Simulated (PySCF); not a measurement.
# C6H5F3O at 2 levels of theory: results, times and hardware

C6H5F3O (SMILES C=CC(=C)C(=O)C(F)(F)F) has 15 atoms, and is taken here as neutral and with spin multiplicity 1. A TDDFT calculation at the PBE0/def2-SVPD level (252 basis functions) needed 44 s in PySCF, on 1 thread of an Arm Neoverse V2. Every run below took under a minute.

Neighbour distances: C–F 1.33 to 1.34 Å, C–O 1.20 Å, C–C 1.33 to 1.57 Å, C–H 1.07 to 1.08 Å. TDDFT calculations with polarisability, run with PySCF 2.14.0 (with in-house routines). Settings: def2-SVPD (252 functions); density fitting. Hardware for each run: 1 thread of an Arm Neoverse V2.

| Method | Lowest singlet excitation (eV) | HOMO–LUMO gap (eV) | Wall time | Notes |
| --- | --- | --- | --- | --- |
| LDA | 3.09 | 2.89 | 47 s | 6 singlets and 5 triplets |
| PBE0 | 3.68 | 4.90 | 44 s | 6 singlets and 2 triplets |

No cost ratio is given, since the runs differ in settings.

Times are wall-clock times, each measured once on a host shared with other jobs, which makes it rough. The results hold for the settings shown, and need not be converged.
